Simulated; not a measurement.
# Hf7TiO16: results and run times by method

The system is a periodic cell of composition Hf7TiO16. A relaxation of cell and atoms at the r²SCAN level (24 atoms, 2×4×4 k mesh) took 2.9 min, on 8 threads of an Intel Xeon 6975P-C (Granite Rapids). Every run below took under five minutes.

Starting cell: 24 atoms, space group P1, edges of 10.439, 5.005 and 5.033 Å, angles of 90°, 10.96 Å³ per atom. Relaxations of cell and atoms, computed with an electronic-structure code. Settings: a 2×4×4 k mesh; no spin polarisation.

| Method | Basis | Relaxed volume (Å³/atom) | Gap (eV) | Wall time | Hardware |
| --- | --- | --- | --- | --- | --- |
| PBE | PAW (an earlier set), 420 eV | 11.37 | 3.02 | 1.8 min | 8 threads, Intel Xeon Platinum 8488C (Sapphire Rapids) |
| PBEsol | PAW (an earlier set), 420 eV | 10.88 | 2.95 | 91 s | 8 threads, Intel Xeon Platinum 8488C (Sapphire Rapids) |
| r²SCAN | PAW (an earlier set), 500 eV | 11.06 | 3.41 | 2.9 min | 8 threads, Intel Xeon 6975P-C (Granite Rapids) |

No ratio to PBE is drawn for r²SCAN, since the runs differ in hardware and settings.

The r²SCAN run was launched with `dft run input.yaml --threads 8 --pin off --max-ram 24576MiB --backend cpu --events-out ev --progress --plain --runs-dir out`.

Each time is the wall time of a single run on a host shared with other jobs, which makes it rough. The times of the program are those of a development build of December 2026. Gaps are read on the k mesh, which can miss the band edges. Results belong to these settings; their convergence is not shown here.
